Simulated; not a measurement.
# The cost of calculations on Li6Se4

Li6Se4 has 10 atoms, and is taken here with a charge of −1 and with spin multiplicity 2. A run at the MP2/def2-SVPD level (236 basis functions) needed 16 s, on 4 threads of an Intel Xeon 6975P-C (Granite Rapids), building on an earlier run. Every run below took under a minute.

Neighbour distances: Li–Se 2.39 to 2.45 Å, Li–Li 2.59 to 2.62 Å. Single points, run with an electronic-structure code. Settings: unrestricted; no search from other starts; started from an earlier run. Each one ran with 4 threads of an Intel Xeon 6975P-C (Granite Rapids).
- PBE-D4 (def2-SVP, 182 functions; also forces): 5.5 s; energy −9649.08943 hartree
- r²SCAN-D4 (def2-SVP, 182 functions): 9.5 s; energy −9650.62658 hartree
- HF (def2-SVP, 182 functions): 7.5 s; energy −9643.39886 hartree
- PBE0-D4 (def2-SVP, 182 functions): 8.5 s; energy −9649.42236 hartree
- r²SCAN0-D4 (def2-SVP, 182 functions): 16 s; energy −9650.58805 hartree
- MP2 (def2-SVPD, 236 functions; 36 frozen orbitals): 16 s; energy −9644.43786 hartree, correlation energy −1.01939 hartree

No ratio to PBE-D4/def2-SVP is drawn for the higher levels, since the runs differ in settings.

The MP2/def2-SVPD run was launched with `dft run in.yaml --threads 4 --pin off --events-out ev --progress --plain --max-ram 4787MiB`.

Times are wall-clock times, each measured once on a host shared with other jobs, which makes it rough. The times of the program are those of a development build of December 2026. Results belong to these settings; their convergence is not shown here.
